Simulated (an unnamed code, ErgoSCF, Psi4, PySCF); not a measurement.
# Timings for CH3BeCl: PBE, CCSD(T) and more

CH3BeCl has 6 atoms, and is taken here as neutral and with spin multiplicity 1. A run at the CCSD(T)/def2-TZVPP level (134 basis functions) finished in 4.4 s in the unnamed code, on 4 threads of an Arm Neoverse V2, building on an earlier run.

Neighbour distances: Be–Cl 1.81 Å, Be–C 1.67 Å, C–H 1.09 Å. Single points, run with the unnamed code. Settings: no search from other starts. Hardware for each run: 4 threads of an Arm Neoverse V2.

| Method | Basis | Energy (hartree) | Correlation energy (hartree) | HOMO–LUMO gap (eV) | Dipole (D) | Wall time | Notes |
| --- | --- | --- | --- | --- | --- | --- | --- |
| BLYP-D4 | def2-TZVP (105 functions) | −514.93499 | – | 6.65 | – | 0.55 s | started from an earlier run |
| PBE-D4 | def2-TZVP (105 functions) | −514.68217 | – | 6.80 | 1.05 | 0.60 s | started from an earlier run; also forces |
| r²SCAN-D4 | def2-TZVP (105 functions) | −514.89650 | – | 7.66 | – | 1.0 s | started from an earlier run |
| HF | 6-31G (37 functions) | −513.78446 | – | 15.77 | – | 0.10 s |  |
| HSE06-D4 | def2-TZVP (105 functions) | −514.72313 | – | 8.06 | – | 0.60 s | started from an earlier run |
| ωB97M-V | def2-TZVP (105 functions) | −514.90651 | – | 11.90 | – | 1.8 s | started from an earlier run |
| ωB97X-V | def2-TZVP (105 functions) | −514.87952 | – | 12.64 | – | 1.5 s | started from an earlier run |
| PBE-QIDH | def2-TZVP (105 functions) | −514.64525 | – | – | – | 0.80 s | 6 frozen orbitals; started from an earlier run |
| MP2 | def2-TZVP (105 functions) | −514.28821 | −0.42554 | – | – | 0.30 s | 6 frozen orbitals; started from an earlier run |
| RPA@PBE | def2-TZVP (105 functions) | −514.57276 | −0.73279 | – | – | 0.85 s | 6 frozen orbitals; started from an earlier run |
| CCSD(T) | def2-TZVPP (134 functions) | −514.35569 | −0.49179 | – | – | 4.4 s | 6 frozen orbitals; started from an earlier run |

No ratio to PBE-D4/def2-TZVP is drawn for the higher levels, since the runs differ in settings.

Another geometry was used too. Neighbour distances: Be–Cl 1.90 Å, Be–C 1.72 Å, C–H 1.10 Å. Single points, run with PySCF 2.14.0. Each one ran with 1 thread of an Intel Xeon at 2.5 GHz (Skylake/Cascade Lake).

| Method | Basis | Energy (hartree) | HOMO–LUMO gap (eV) | Dipole (D) | Notes |
| --- | --- | --- | --- | --- | --- |
| BP86-D3(0) | LANL08 (66 functions) | −69.72143 | 6.86 | 1.60 | density fitting; core potential |
| G₀W₀@QTP17 | 6-311++G(2d,2p) (119 functions) | – | 12.05 | – | sfX2C |

The GW gap is that between quasiparticle levels.

Another geometry was used too. Neighbour distances: Be–Cl 1.76 Å, Be–C 1.73 Å, C–H 1.09 Å. Single points, run with Psi4 1.11. Settings: def2-TZVP (105 functions).

| Method | Energy (hartree) | Correlation energy (hartree) | HOMO–LUMO gap (eV) | Dipole (D) | Hardware | Notes |
| --- | --- | --- | --- | --- | --- | --- |
| HF | −513.86017 | – | 13.61 | 0.90 | 1 thread, Intel Xeon Platinum 8488C (Sapphire Rapids) |  |
| ωB97X-V | −514.87694 | – | 12.65 | 0.83 | 1 thread, Intel Xeon 6975P-C (Granite Rapids) |  |
| DSD-PBEP86 | −514.53099 | – | – | – | 1 thread, Intel Xeon 6975P-C (Granite Rapids) | 6 frozen orbitals; density fitting for correlation |
| MP2 | −514.28552 | −0.42534 | – | – | 1 thread, Intel Xeon Platinum 8488C (Sapphire Rapids) | 6 frozen orbitals |
| MP3 | −514.32452 | −0.46434 | – | – | 1 thread, Intel Xeon 6975P-C (Granite Rapids) | 6 frozen orbitals |
| CCSD(T) | −514.34126 | −0.48109 | – | – | 1 thread, Intel Xeon 6975P-C (Granite Rapids) | 6 frozen orbitals |

No ratio to HF is drawn for the higher levels, since the runs differ in hardware or settings. MP2 gives 88 % of the correlation energy of CCSD(T).

The geometry is the same as just above. Single points, computed with ErgoSCF 3.8. Each one ran with 1 thread of an Arm Neoverse V2.

| Method | Basis | Energy (hartree) | Dipole (D) |
| --- | --- | --- | --- |
| KT2 | 6-311G** (80 functions) | −519.39064 | 0.98 |
| PBE0 | def2-SVP (56 functions) | −514.51029 | 0.89 |

The CCSD(T)/def2-TZVPP run was launched with `dft run in.yaml --threads 4 --pin off --events-out ev --progress --plain --max-ram 3916MiB`.

Times are wall-clock times, each measured once on a shared host, where other jobs can slow it. The times of the unnamed code are those of a development build of December 2026. Results belong to these settings; their convergence is not shown here.
